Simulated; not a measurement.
AlNH3F3 at 4 levels of theory: results, times and hardware

AlNH3F3 has 8 atoms, and is taken here with a charge of +1 and with spin multiplicity 2. A run at the PBE0-DH/def2-mTZVPP level (133 basis functions) took 32 s, on 4 threads of an Intel Xeon at 2.5 GHz. Every run below took under a minute.

Neighbour distances: Al–F 1.67 Å, Al–N 2.01 Å, N–H 1.02 Å. Single points, run with an electronic-structure code. Settings: unrestricted; no search from other starts. Each one ran with 4 threads of an Intel Xeon at 2.5 GHz.

Method     Basis                        Energy (hartree)  Wall time  Notes
PBE-D4     def2-TZVP (179 functions)    −598.04868        9.0 s      started from an earlier run
r²SCAN-D4  def2-TZVP (179 functions)    −598.35175        21 s       started from an earlier run
PBE0-D4    def2-TZVP (179 functions)    −598.04350        25 s       started from an earlier run
PBE0-DH    def2-mTZVPP (133 functions)  −597.96300        32 s       9 frozen orbitals; also forces

No ratio to PBE-D4/def2-TZVP is drawn for r²SCAN-D4/def2-TZVP, PBE0-D4/def2-TZVP or PBE0-DH/def2-mTZVPP, because of different settings or a start from an earlier run.

The PBE0-DH/def2-mTZVPP run was launched with:
    dft run in.yaml --threads 4 --pin off --events-out ev --progress --plain --max-ram 3916MiB

Each time is the wall time of a single run on a host shared with other jobs, which makes it rough. The times of the program are those of a development build of December 2026. The results hold for the settings shown, and need not be converged.
